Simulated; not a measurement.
# How long does r²SCAN take for Ga2SnO4?

The system is a crystal of composition Ga2SnO4. A run at the r²SCAN level (7 atoms, 10×10×10 k mesh) took 39 s, on 1 thread of an Intel Xeon 6975P-C (Granite Rapids).

Cell: 7 atoms, space group I-42m, edges of 6.477 Å, angles of 140°, 140° and 57.9°, 15.90 Å³ per atom. Single points with forces and stress, run with an electronic-structure code. Settings: a 10×10×10 k mesh; no spin polarisation. Each run used 1 thread of an Intel Xeon 6975P-C (Granite Rapids).

| Method | Basis | Gap (eV) | Pressure (GPa) | Largest force (eV/Å) | Wall time | Notes |
| --- | --- | --- | --- | --- | --- | --- |
| PBE | PAW, 420 eV | 1.48 | 0.0 | 0.001 | 3.0 min | also bands on a path, DOS, Bader charges, populations and fields on a grid |
| r²SCAN | PAW, 500 eV | 1.80 | −4.7 | 0.388 | 39 s |  |

No cost ratio is given, since the runs differ in settings.

The r²SCAN run was launched with `dft run input.yaml --threads 1 --pin off --max-ram 2560MiB --backend cpu --events-out ev --progress --plain --runs-dir out`.

Each time is the wall time of a single run on a host shared with other jobs, which makes it rough. The times of the program are those of a development build of December 2026. Gaps are read on the k mesh, which can miss the band edges. The results hold for the settings shown, and need not be converged.
